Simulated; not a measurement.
# C2H10AlBSi at 2 levels of theory: results, times and hardware

C2H10AlBSi has 15 atoms, and is taken here as neutral and with spin multiplicity 1. A run at the CCSD(T)/def2-SVP level (128 basis functions) finished in 13 s, on 2 threads of an Intel Xeon Platinum 8259CL (Cascade Lake). Every run below took under a minute.

Neighbour distances include: Al–Si 2.63 Å, Si–C 1.86 Å, Al–C 1.95 to 2.03 Å, B–C 1.52 Å. Single points, run with an electronic-structure code. Hardware for each run: 2 threads of an Intel Xeon Platinum 8259CL (Cascade Lake).

| Method | Basis | Energy (hartree) | Correlation energy (hartree) | Wall time | Notes |
| --- | --- | --- | --- | --- | --- |
| MP2 | def2-TZVPP (317 functions) | −637.81656 | −0.67350 | 12 s | 13 frozen orbitals |
| CCSD(T) | def2-SVP (128 functions) | −637.48197 | −0.64172 | 13 s | 13 frozen orbitals |

No ratio is drawn from the two times, since the runs differ in settings.

The CCSD(T)/def2-SVP run was launched with `dft run input.yaml --threads 2 --pin off --max-ram 5220MiB --events-out events.jsonl --progress --plain --runs-dir runs`.

Times are wall-clock times, each measured once on a shared host, where other jobs can slow it. The program was a development build of December 2026, and later builds may differ in speed. Unless noted, its times include a search for a lower state from other starts. The results hold for the settings shown, and need not be converged.
